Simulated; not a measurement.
Timings for SiNHO: r²SCAN and PBE0

SiNHO has 4 atoms, and is taken here as neutral and with spin multiplicity 3, which need not be its ground state. A geometry optimisation at the PBE0/def2-TZVP level (105 basis functions) needed 69 s, on 1 thread of an AMD EPYC 7R43 (Zen 3). Every run below took under five minutes.

Neighbour distances at the start: Si–O 1.63 Å, Si–N 1.63 Å, O–H 0.95 Å. Geometry optimisation, run with an electronic-structure code. Settings: def2-TZVP (105 functions); unrestricted. PBE0 took 69 s on 1 thread of an AMD EPYC 7R43 (Zen 3). Result: energy −419.76475 hartree, dipole 4.15 D.

Another geometry was used too. Neighbour distances: Si–O 1.58 Å, Si–N 1.56 Å, O–H 0.95 Å. Single point, computed with an electronic-structure code. Settings: def2-SVP (51 functions); unrestricted; no search from other starts. r²SCAN-D4 took 4.2 s on 1 thread of an Intel Xeon at 2.5 GHz (Skylake/Cascade Lake). Result: energy −419.61055 hartree.

The PBE0/def2-TZVP run was launched with:
    dft run in.yaml --threads 1 --pin off --events-out ev --progress --plain --max-ram 2176MiB

Times are wall-clock times, each measured once on a host shared with other jobs, which makes it rough. The program was a development build of December 2026, and later builds may differ in speed. Unless noted, its times include a search for a lower state from other starts. The results hold for the settings shown, and need not be converged.
